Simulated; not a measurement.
# How long does B2PLYP take for C3H12OSiSn?

C3H12OSiSn has 18 atoms, and is taken here with a charge of +1 and with spin multiplicity 2. A run at the B2PLYP/def2-TZVP level (283 basis functions) finished in 7.0 s, on one NVIDIA H100 GPU and 2 threads of an AMD EPYC 7R13 (Zen 3), building on an earlier run. Every run below took under ten seconds.

Neighbour distances include: Sn–O 1.98 Å, Si–O 1.67 Å, Si–C 1.87 to 1.88 Å, Sn–H 1.71 to 1.72 Å. Single points, computed with an electronic-structure code. Settings: def2-TZVP (283 functions); unrestricted; no search from other starts; core potential. Each run used one NVIDIA H100 GPU and 2 threads of an AMD EPYC 7R13 (Zen 3).
- PBE-D4 (started from an earlier run): 3.7 s; energy −699.99049 hartree
- PBE0-D4: 4.9 s; energy −700.04148 hartree
- B2PLYP (13 frozen orbitals; started from an earlier run): 7.0 s; energy −699.86183 hartree

No ratio to PBE-D4 is drawn for PBE0-D4 or B2PLYP, because of different settings or a start from an earlier run.

The B2PLYP run was launched with `dft run in.yaml --threads 2 --pin off --events-out ev --progress --plain --max-ram 22528MiB --backend cuda --devices 0, --max-vram 18GiB`.

Times are wall-clock times, each measured once on a shared host, where other jobs can slow it. Other jobs may have used the GPU too. The times of the program are those of a development build of December 2026. Results belong to these settings; their convergence is not shown here.
